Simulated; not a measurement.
# CH7AlO4: results and run times by method

CH7AlO4 (SMILES OC[OH+][AlH-]([OH])[OH]) has 13 atoms, and is taken here as neutral and with spin multiplicity 1. A run at the r²SCAN-D4/def2-SVP level (123 basis functions) finished in 1.2 s, on 2 threads of an Intel Xeon 6975P-C (Granite Rapids). Every run below took under ten seconds.

Neighbour distances include: Al–O 1.65 to 1.98 Å, C–O 1.37 to 1.42 Å, Al–H 1.51 Å, O–H 0.94 to 0.98 Å. Single points, computed with an electronic-structure code. Each one ran with 2 threads of an Intel Xeon 6975P-C (Granite Rapids).
- r²SCAN-D4 (def2-SVP, 123 functions; no search from other starts): 1.2 s; energy −585.22583 hartree, HOMO–LUMO gap 7.12 eV
- HF (STO-3G, 41 functions): 0.16 s; energy −575.89494 hartree

No cost ratio is given, since the runs differ in settings.

The r²SCAN-D4/def2-SVP run was launched with `dft run input.yaml --threads 2 --pin off --max-ram 5220MiB --events-out events.jsonl --progress --plain --runs-dir runs`.

Each time is the wall time of a single run on a host shared with other jobs, which makes it rough. The times of the program are those of a development build of December 2026. Unless noted, its times include a search for a lower state from other starts. Results belong to these settings; their convergence is not shown here.
